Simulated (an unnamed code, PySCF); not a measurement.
The cost of calculations on C2H4BF2

C2H4BF2 (SMILES [CH2]CB(F)F) has 9 atoms, and is taken here as neutral and with spin multiplicity 2. A run at the PBE0/def2-TZVPD level (227 basis functions) finished in 22 s in the unnamed code, on 1 thread of an AMD EPYC (Zen 3).

Neighbour distances: B–F 1.32 Å, C–C 1.48 Å, B–C 1.57 Å, C–H 1.09 to 1.11 Å. Single point, computed with PySCF 2.14.0 (with in-house routines). Settings: def2-TZVP (179 functions); unrestricted; density fitting; M06-2X. Result: energy −303.23589 hartree, dipole 1.37 D.

Another geometry was used too. Neighbour distances: B–F 1.29 Å, C–C 1.38 Å, B–C 1.79 Å, C–H 1.09 Å. Single point, computed with the unnamed code. Settings: def2-TZVPD (227 functions); unrestricted; no search from other starts. PBE0 took 22 s on 1 thread of an AMD EPYC (Zen 3). Result: energy −303.00129 hartree.

The PBE0/def2-TZVPD run was launched with:
    dft run input.yaml --threads 1 --pin off --max-ram 2610MiB --events-out events.jsonl --progress --plain --runs-dir runs

Times are wall-clock times, each measured once on a shared host, where other jobs can slow it. The times of the unnamed code are those of a development build of December 2026. The results hold for the settings shown, and need not be converged.
